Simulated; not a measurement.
# The cost of calculations on C3H8N2Si

C3H8N2Si (SMILES N#CCC[SiH2]N) has 14 atoms, and is taken here as neutral and with spin multiplicity 1. A run at the CCSD(T)/def2-SVP level (128 basis functions) needed 23 s, on 2 threads of an Intel Xeon at 2.7 GHz. Every run below took under a minute.

Neighbour distances include: Si–N 1.74 Å, Si–C 1.91 Å, C–N 1.17 Å, C–C 1.46 to 1.55 Å. Single points, computed with an electronic-structure code. Hardware for each run: 2 threads of an Intel Xeon at 2.7 GHz.

| Method | Basis | Energy (hartree) | Correlation energy (hartree) | Wall time | Notes |
| --- | --- | --- | --- | --- | --- |
| MP2 | def2-TZVPP (309 functions) | −517.24357 | −1.02717 | 11 s | 10 frozen orbitals |
| CCSD(T) | def2-SVP (128 functions) | −516.77259 | −0.92308 | 23 s | 10 frozen orbitals |

No ratio is drawn from the two times, since the runs differ in settings.

Another geometry was used too. Neighbour distances include: Si–N 1.72 Å, Si–C 1.91 Å, C–N 1.14 Å, C–C 1.44 to 1.53 Å. Single point, computed with an electronic-structure code. Settings: def2-SVP (128 functions); no search from other starts. r²SCAN-D4 took 2.1 s on 2 threads of an Intel Xeon at 2.7 GHz. Result: energy −517.71326 hartree.

The CCSD(T)/def2-SVP run was launched with `dft run input.yaml --threads 2 --pin off --max-ram 4350MiB --events-out events.jsonl --progress --plain --runs-dir runs`.

Times are wall-clock times, each measured once on a shared host, where other jobs can slow it. The times of the program are those of a development build of December 2026. Unless noted, its times include a search for a lower state from other starts. Results belong to these settings; their convergence is not shown here.
